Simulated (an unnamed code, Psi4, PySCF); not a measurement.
# Timings for NOCl: PBE, CCSD(T) and more

NOCl has 3 atoms, and is taken here as neutral and with spin multiplicity 1. A run at the CCSD(T)/cc-pV(Q+d)Z level (174 basis functions) took 23 s in the unnamed code, on one NVIDIA H100 GPU and 2 threads of an AMD EPYC 7R13 (Zen 3).

Neighbour distances: N–Cl 2.03 Å, N–O 1.16 Å. Single points, computed with the unnamed code.

| Method | Basis | Energy (hartree) | Correlation energy (hartree) | Wall time | Hardware | Notes |
| --- | --- | --- | --- | --- | --- | --- |
| LDA | cc-pV(Q+d)Z (174 functions) | −587.73777 | – | 7.0 s | 1 × NVIDIA H100 + 2 threads, AMD EPYC 7R13 (Zen 3) | unrestricted |
| PBE | cc-pV(Q+d)Z (174 functions) | −589.87350 | – | 10 s | 1 × NVIDIA H100 + 2 threads, AMD EPYC 7R13 (Zen 3) | unrestricted |
| r²SCAN | cc-pV(Q+d)Z (174 functions) | −590.08664 | – | 13 s | 1 × NVIDIA H100 + 2 threads, AMD EPYC 7R13 (Zen 3) | unrestricted |
| HF | cc-pV(Q+d)Z (174 functions) | −588.78313 | – | 27 s | 1 thread, AMD EPYC 7R13 (Zen 3) | unrestricted |
| B3LYP | cc-pV(Q+d)Z (174 functions) | −590.18959 | – | 17 s | 1 × NVIDIA H100 + 2 threads, AMD EPYC 7R13 (Zen 3) | unrestricted |
| PBE0 | cc-pV(Q+d)Z (174 functions) | −589.88014 | – | 10 s | 1 × NVIDIA H100 + 2 threads, AMD EPYC 7R13 (Zen 3) | unrestricted |
| ωB97M-V | cc-pV(Q+d)Z (174 functions) | −590.11419 | – | 14 s | 1 × NVIDIA H100 + 2 threads, AMD EPYC 7R13 (Zen 3) | unrestricted |
| B2PLYP | cc-pV(Q+d)Z (174 functions) | −589.97790 | – | 14 s | 1 × NVIDIA H100 + 2 threads, AMD EPYC 7R13 (Zen 3) | 7 frozen orbitals; unrestricted |
| RPA@PBE | cc-pV(Q+d)Z (174 functions) | −589.80867 | −1.08494 | 12 s | 1 × NVIDIA H100 + 2 threads, AMD EPYC 7R13 (Zen 3) | 7 frozen orbitals; unrestricted |
| CCSD(T) | cc-pV(Q+d)Z (174 functions) | −589.50294 | −0.71981 | 23 s | 1 × NVIDIA H100 + 2 threads, AMD EPYC 7R13 (Zen 3) | 7 frozen orbitals; unrestricted |
| CCSDT(Q) | 6-31G (31 functions) | −588.91810 | −0.32381 | 21 s | 1 thread, AMD EPYC 7R13 (Zen 3) | 7 frozen orbitals; unrestricted |
| CCSDTQ | 6-31G (31 functions) | −588.91689 | −0.32259 | 2.7 min | 1 × NVIDIA H100 + 2 threads, AMD EPYC 7R13 (Zen 3) | 7 frozen orbitals; unrestricted |
| full CI | STO-3G (19 functions) | −582.24948 | – | 0.39 s | 1 thread, AMD EPYC 7R13 (Zen 3) | 7 frozen orbitals |

No ratio to PBE/cc-pV(Q+d)Z is drawn for the higher levels, because of different hardware or settings or searches for a lower state. ⟨S²⟩ of the unrestricted determinant reaches 0.70, against 0.00 for a pure spin state. The T1 diagnostic reaches 0.094, so coupled cluster is less dependable here than usual. A busy host probably lengthened several of these runs.

Neighbour distances at the start: N–Cl 1.94 Å, N–O 1.13 Å. Geometry optimisations, run with the unnamed code.

| Method | Basis | Energy (hartree) | Correlation energy (hartree) | Dipole (D) | Wall time | Hardware | Notes |
| --- | --- | --- | --- | --- | --- | --- | --- |
| PBE-D4 | def2-TZVPP (104 functions) | −589.86003 | – | 1.77 | 2.5 s | 2 threads, AMD EPYC 9R45 (Zen 5) |  |
| r²SCAN-D4 | def2-TZVPP (104 functions) | −590.07290 | – | 2.00 | 4.3 s | 2 threads, AMD EPYC 9R45 (Zen 5) |  |
| B3LYP-D4 | def2-TZVPP (104 functions) | −590.17783 | – | 1.95 | 3.2 s | 2 threads, AMD EPYC 9R45 (Zen 5) |  |
| B2PLYP | def2-TZVPP (104 functions) | −589.94746 | – | – | 8.8 s | 2 threads, AMD EPYC 9R45 (Zen 5) | 7 frozen orbitals |
| MP2 | def2-TZVPP (104 functions) | −589.39835 | −0.63542 | – | 17 s | 2 threads, Arm Neoverse N1 | 7 frozen orbitals |
| CCSD(T) | cc-pV(T+d)Z | −589.44556 | −0.67913 | – | 54 s | 4 threads, Arm Neoverse V2 | 7 frozen orbitals |

No ratio to PBE-D4/def2-TZVPP is drawn for the higher levels, because of different hardware or settings or possibly different numbers of steps.

The geometry is the same as at the start just above. Single points, run with Psi4 1.11. Settings: cc-pVTZ (94 functions).

| Method | Energy (hartree) | Correlation energy (hartree) | HOMO–LUMO gap (eV) | Dipole (D) | Hardware | Notes |
| --- | --- | --- | --- | --- | --- | --- |
| PBE | −589.85720 | – | 2.52 | 1.68 | 1 thread, Intel Xeon Platinum 8488C (Sapphire Rapids) | also forces |
| r²SCAN | −590.07304 | – | 2.89 | 1.78 | 1 thread, Intel Xeon Platinum 8488C (Sapphire Rapids) | also forces |
| HF | −588.76945 | – | 12.93 | 1.91 | 1 thread, Intel Xeon at 2.5 GHz (Skylake/Cascade Lake) | also forces |
| B3LYP | −590.17594 | – | 4.46 | 1.73 | 1 thread, Intel Xeon Platinum 8488C (Sapphire Rapids) | also forces |
| DSD-PBEP86 | −589.65112 | – | – | – | 1 thread, Intel Xeon at 2.5 GHz (Skylake/Cascade Lake) | 7 frozen orbitals; density fitting for correlation |
| MP2 | −589.40076 | −0.63131 | – | – | 1 thread, Intel Xeon at 2.5 GHz (Skylake/Cascade Lake) | 7 frozen orbitals |
| MP3 | −589.40199 | −0.63254 | – | – | 1 thread, Intel Xeon at 2.5 GHz (Skylake/Cascade Lake) | 7 frozen orbitals |
| CCSD(T) | −589.44274 | −0.67329 | – | – | 1 thread, Intel Xeon at 2.5 GHz (Skylake/Cascade Lake) | 7 frozen orbitals |

MP2 gives 94 % of the correlation energy of CCSD(T).

The geometry is the same as just above. Single points, computed with PySCF 2.14.0. Settings: STO-6G (19 functions). Each one ran with 1 thread of an Arm Neoverse V1.

| Method | Energy (hartree) | Correlation energy (hartree) | HOMO–LUMO gap (eV) | Dipole (D) | Notes |
| --- | --- | --- | --- | --- | --- |
| PBE | −587.66950 | – | 2.30 | 2.02 |  |
| r²SCAN | −587.95522 | – | 2.63 | 2.08 |  |
| PBE0 | −587.72455 | – | 4.84 | 2.20 |  |
| B2PLYP | −587.64632 | – | – | – | 7 frozen orbitals |
| MP2 | −586.84739 | −0.14989 | – | – | 7 frozen orbitals |
| CISD | −586.85453 | −0.15702 | – | – | 7 frozen orbitals |
| CCSD(T) | −586.87086 | −0.17335 | – | – | 7 frozen orbitals |
| CCSDTQ | −586.87356 | −0.17605 | – | – | 7 frozen orbitals |

CCSDTQ lies 2.70 millihartree below CCSD(T).

The CCSD(T)/cc-pV(Q+d)Z run was launched with `dft run in.yaml --threads 2 --pin off --events-out ev --progress --plain --max-ram 34560MiB --backend cuda --devices 0, --max-vram 37GiB`.

Times are wall-clock times, each measured once on a host shared with other jobs, which makes it rough. Other jobs may have used the GPU too. The unnamed code was a development build of December 2026, and later builds may differ in speed. Unless noted, its times include a search for a lower state from other starts. Results belong to these settings; their convergence is not shown here.
